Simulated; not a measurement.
# How long does CCSD(T) take for Al2Se3?

Al2Se3 has 5 atoms, and is taken here as neutral and with spin multiplicity 5, which need not be its ground state. A run at the CCSD(T)/def2-SVP level (132 basis functions) needed 63 s, on 4 threads of an Arm Neoverse V2, building on an earlier run. Every run below took under five minutes.

Neighbour distances: Al–Se 2.47 to 2.53 Å, Al–Al 2.86 Å. Single points, computed with an electronic-structure code. Settings: unrestricted; no search from other starts. Each one ran with 4 threads of an Arm Neoverse V2.

| Method | Basis | Energy (hartree) | Correlation energy (hartree) | Wall time | Notes |
| --- | --- | --- | --- | --- | --- |
| LDA | def2-TZVP (218 functions) | −7677.30897 | – | 3.2 s | started from an earlier run |
| PBE-D4 | def2-TZVP (218 functions) | −7688.31426 | – | 6.5 s | started from an earlier run |
| r²SCAN-D4 | def2-TZVP (218 functions) | −7689.57042 | – | 15 s | started from an earlier run |
| HF | STO-3G (72 functions) | −7598.81825 | – | 1.8 s |  |
| PBE0-D4 | def2-TZVP (218 functions) | −7688.57976 | – | 14 s | started from an earlier run |
| r²SCANh-D4 | def2-TZVP (218 functions) | −7689.55643 | – | 22 s | started from an earlier run |
| MP2 | def2-TZVP (218 functions) | −7684.38972 | −0.88402 | 15 s | 37 frozen orbitals; started from an earlier run |
| CCSD(T) | def2-SVP (132 functions) | −7683.24790 | −0.80351 | 63 s | 37 frozen orbitals; started from an earlier run |

No ratio to PBE-D4/def2-TZVP is drawn for the higher levels, because of different settings or a start from an earlier run.

The CCSD(T)/def2-SVP run was launched with `dft run in.yaml --threads 4 --pin off --events-out ev --progress --plain --max-ram 4787MiB`.

Each time is the wall time of a single run on a shared host, where other jobs can slow it. The program was a development build of December 2026, and later builds may differ in speed. The results hold for the settings shown, and need not be converged.
